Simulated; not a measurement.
Timings for C2CoN2O4: PBE, CCSD(T) and more

C2CoN2O4 has 9 atoms, and is taken here with a charge of +1 and with spin multiplicity 3, which need not be its ground state. A run at the CCSD(T)/def2-SVP level (143 basis functions) needed 6.8 min, on 4 threads of an Arm Neoverse V2, building on an earlier run. Every run below took under ten minutes.

Neighbour distances: Co–N 1.77 Å, Co–C 1.88 to 1.93 Å, N–O 1.15 Å, C–O 1.14 Å. Single points, run with an electronic-structure code. Settings: unrestricted; no search from other starts. Each one ran with 4 threads of an Arm Neoverse V2.

Method        Basis                      Energy (hartree)  Correlation energy (hartree)  Wall time  Notes
PBE-D4        def2-TZVP (293 functions)  −1868.59875       –                             7.5 s      started from an earlier run
revPBE-D4     def2-TZVP (293 functions)  −1869.12379       –                             8.0 s      started from an earlier run
r²SCAN-D4     def2-TZVP (293 functions)  −1869.04709       –                             18 s       started from an earlier run
HF            STO-3G (58 functions)      −1843.69858       –                             2.5 s
CAM-B3LYP-D4  def2-TZVP (293 functions)  −1869.13998       –                             26 s       started from an earlier run
PBE0-D4       def2-TZVP (293 functions)  −1868.47787       –                             87 s       started from an earlier run
MP2           def2-TZVP (293 functions)  −1867.33772       −2.06657                      54 s       13 frozen orbitals; started from an earlier run
CCSD(T)       def2-SVP (143 functions)   −1866.23324       −1.76351                      6.8 min    13 frozen orbitals; started from an earlier run

No ratio to PBE-D4/def2-TZVP is drawn for the higher levels, because of different settings or a start from an earlier run. ⟨S²⟩ of the unrestricted determinant reaches 4.73, against 2.00 for a pure spin state. The T1 diagnostic reaches 0.050, so coupled cluster is less dependable here than usual.

The CCSD(T)/def2-SVP run was launched with:
    dft run in.yaml --threads 4 --pin off --events-out ev --progress --plain --max-ram 4787MiB

Times are wall-clock times, each measured once on a shared host, where other jobs can slow it. The program was a development build of December 2026, and later builds may differ in speed. The results hold for the settings shown, and need not be converged.
